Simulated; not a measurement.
# Timings for Si2NH6: PBE, CCSD(T) and more

Si2NH6 (SMILES [SiH3][N][SiH3]) has 9 atoms, and is taken here as neutral and with spin multiplicity 2. A run at the CCSD(T)/cc-pVDZ level (80 basis functions) finished in 34 s, on 1 thread of an Arm Neoverse V1. Every run below took under five minutes.

Neighbour distances: Si–N 1.72 Å, Si–H 1.49 Å. Single points, run with an electronic-structure code. Settings: cc-pVDZ (80 functions); unrestricted. Each one ran with 1 thread of an Arm Neoverse V1.

| Method | Energy (hartree) | Correlation energy (hartree) | Wall time | Notes |
| --- | --- | --- | --- | --- |
| BLYP | −637.24208 | – | 11 s |  |
| PBE | −636.89759 | – | 11 s |  |
| r²SCAN | −637.19733 | – | 30 s |  |
| HF | −635.78256 | – | 4.8 s |  |
| B3LYP | −637.32916 | – | 15 s |  |
| PBE0 | −636.96799 | – | 17 s |  |
| ωB97M-V | −637.19949 | – | 2.5 min |  |
| B2PLYP | −636.96390 | – | 15 s | 11 frozen orbitals |
| MP2 | −636.11808 | −0.33551 | 4.2 s | 11 frozen orbitals |
| RPA@PBE | −636.39608 | −0.66246 | 16 s | 11 frozen orbitals |
| CCSD(T) | −636.18706 | −0.40449 | 34 s | 11 frozen orbitals |

No ratio to PBE is drawn for the higher levels, because of different settings or searches for a lower state. MP2 gives 83 % of the correlation energy of CCSD(T).

The CCSD(T) run was launched with `dft run input.yaml --threads 1 --pin off --max-ram 2610MiB --events-out events.jsonl --progress --plain --runs-dir runs`.

Each time is the wall time of a single run on a shared host, where other jobs can slow it. The times of the program are those of a development build of December 2026. Unless noted, its times include a search for a lower state from other starts. The results hold for the settings shown, and need not be converged.
